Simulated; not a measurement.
# C2H8MoN2: results and run times by method

C2H8MoN2 (SMILES [CH3][Mo]([CH3])(=[NH])=[NH]) has 13 atoms, and is taken here as neutral and with spin multiplicity 1. A run at the CCSD(T)/def2-TZVPP level (292 basis functions) needed 4.0 min, on 4 threads of an Intel Xeon 6975P-C (Granite Rapids).

Neighbour distances: Mo–N 1.73 Å, Mo–C 2.11 Å, N–H 1.01 Å, C–H 1.09 to 1.10 Å. Single points, computed with an electronic-structure code. Settings: core potential. Hardware for each run: 4 threads of an Intel Xeon 6975P-C (Granite Rapids).

| Method | Basis | Energy (hartree) | Correlation energy (hartree) | HOMO–LUMO gap (eV) | Dipole (D) | Wall time | Notes |
| --- | --- | --- | --- | --- | --- | --- | --- |
| LDA | def2-TZVPP (292 functions) | −257.08412 | – | 3.42 | – | 1.1 s |  |
| revPBE-D4 | def2-TZVPP (292 functions) | −258.90102 | – | 3.48 | – | 1.6 s |  |
| B97M-V | def2-TZVPP (292 functions) | −258.83985 | – | 3.85 | – | 6.0 s |  |
| r²SCAN-D4 | def2-TZVPP (292 functions) | −258.78860 | – | 3.79 | 0.64 | 3.2 s | also forces |
| HSE06-D4 | def2-TZVPP (292 functions) | −258.59792 | – | 4.72 | – | 2.6 s |  |
| PBE0-D4 | def2-TZVPP (292 functions) | −258.60952 | – | 5.49 | – | 2.1 s |  |
| ωB97X-V | def2-TZVPP (292 functions) | −258.72947 | – | 9.95 | – | 6.0 s |  |
| PBE-QIDH | def2-TZVPP (292 functions) | −258.51615 | – | – | – | 5.5 s | 4 frozen orbitals |
| MP2 | def2-QZVPP (549 functions) | −258.36375 | −1.50711 | – | – | 21 s | 4 frozen orbitals |
| RPA@PBE | def2-TZVPP (292 functions) | −258.84903 | −2.07719 | – | – | 5.5 s | 4 frozen orbitals |
| CCSD(T) | def2-TZVPP (292 functions) | −258.28964 | −1.44724 | – | – | 4.0 min | 4 frozen orbitals |

On like hardware and at like settings, PBE-QIDH/def2-TZVPP took about 5.2 times as long as LDA/def2-TZVPP, RPA@PBE/def2-TZVPP about 5.2 times and CCSD(T)/def2-TZVPP about 230 times. No ratio to LDA/def2-TZVPP is drawn for r²SCAN-D4/def2-TZVPP or MP2/def2-QZVPP, since the runs differ in settings.

The CCSD(T)/def2-TZVPP run was launched with `dft run in.yaml --threads 4 --pin off --events-out ev --progress --plain --max-ram 11315MiB`.

Times are wall-clock times, each measured once on a shared host, where other jobs can slow it. The program was a development build of December 2026, and later builds may differ in speed. Unless noted, its times include a search for a lower state from other starts. Results belong to these settings; their convergence is not shown here.
